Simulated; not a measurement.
# The cost of calculations on CH4BBrSi

CH4BBrSi has 8 atoms, and is taken here with a charge of −1 and with spin multiplicity 2. A run at the r²SCAN0-D3(BJ)-ATM/def2-TZVPP level (208 basis functions) took 16 s, on 2 threads of an Arm Neoverse V2. Every run below took under a minute.

Neighbour distances include: B–Br 1.89 Å, Si–C 1.97 Å, B–Si 1.92 Å, B–C 1.51 Å. Single points, computed with an electronic-structure code. Each run used 2 threads of an Arm Neoverse V2.
- BHLYP-D3(BJ) (def2-mTZVPP, 121 functions; unrestricted; also forces): 5.0 s; energy −2928.95853 hartree
- CAM-B3LYP-D4 (def2-SVPD, 137 functions; unrestricted): 7.5 s; energy −2928.63285 hartree
- r²SCAN0-D3(BJ)-ATM (def2-TZVPP, 208 functions; restricted open-shell; also forces): 16 s; energy −2928.93216 hartree

No ratio to BHLYP-D3(BJ)/def2-mTZVPP is drawn for CAM-B3LYP-D4/def2-SVPD or r²SCAN0-D3(BJ)-ATM/def2-TZVPP, since the runs differ in settings.

The r²SCAN0-D3(BJ)-ATM/def2-TZVPP run was launched with `dft run in.yaml --threads 2 --pin off --events-out ev --progress --plain --max-ram 4352MiB`.

Times are wall-clock times, each measured once on a host shared with other jobs, which makes it rough. The times of the program are those of a development build of December 2026. Unless noted, its times include a search for a lower state from other starts. The results hold for the settings shown, and need not be converged.
